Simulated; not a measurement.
Timings for W2Si2: PBE, PBE0 and more

W2Si2 has 4 atoms, and is taken here with a charge of +1 and with spin multiplicity 2. A run at the PBE0-D4/def2-TZVP level (154 basis functions) needed 13 s, on 4 threads of an Arm Neoverse V1, building on an earlier run.

Neighbour distances: W–W 2.19 Å, W–Si 2.40 Å. Single points, run with an electronic-structure code. Settings: def2-TZVP (154 functions); unrestricted; no search from other starts; core potential; started from an earlier run. Each run used 4 threads of an Arm Neoverse V1.

Method     Energy (hartree)  Wall time
PBE-D4     −712.66479        10 s
r²SCAN-D4  −712.85261        46 s
PBE0-D4    −712.57231        13 s

No ratio to PBE-D4 is drawn for r²SCAN-D4 or PBE0-D4, because of a start from an earlier run.

The PBE0-D4 run was launched with:
    dft run in.yaml --threads 4 --pin off --events-out ev --progress --plain --max-ram 3916MiB

Each time is the wall time of a single run on a host shared with other jobs, which makes it rough. The times of the program are those of a development build of December 2026. The results hold for the settings shown, and need not be converged.
